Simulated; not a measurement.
What r²SCAN and CCSD(T) cost for C5H12BP

C5H12BP (SMILES [BH3-][PH+]1CC=C(C)C1) has 19 atoms, and is taken here as neutral and with spin multiplicity 1. A run at the CCSD(T)/def2-SVP level (162 basis functions) took 41 s, on 4 threads of an Arm Neoverse V1. Every run below took under a minute.

Neighbour distances include: C–P 1.84 Å, B–P 1.91 Å, C–C 1.34 to 1.51 Å, P–H 1.42 Å. Single points, run with an electronic-structure code. Each one ran with 4 threads of an Arm Neoverse V1.

Method   Basis                       Energy (hartree)  Correlation energy (hartree)  Wall time  Notes
MP2      def2-TZVPP (396 functions)  −562.94013        −1.12473                      12 s       11 frozen orbitals
CCSD(T)  def2-SVP (162 functions)    −562.49591        −1.04161                      41 s       11 frozen orbitals

No ratio is drawn from the two times, since the runs differ in settings.

Another geometry was used too. Neighbour distances include: C–P 1.84 to 1.85 Å, B–P 1.91 Å, C–C 1.33 to 1.51 Å, P–H 1.40 Å. Single point, computed with an electronic-structure code. Settings: def2-SVP (162 functions); no search from other starts. r²SCAN-D4 took 2.2 s on 4 threads of an Arm Neoverse V1. Result: energy −563.50384 hartree.

The CCSD(T)/def2-SVP run was launched with:
    dft run input.yaml --threads 4 --pin off --max-ram 7830MiB --events-out events.jsonl --progress --plain --runs-dir runs

Each time is the wall time of a single run on a shared host, where other jobs can slow it. The program was a development build of December 2026, and later builds may differ in speed. Unless noted, its times include a search for a lower state from other starts. The results hold for the settings shown, and need not be converged.
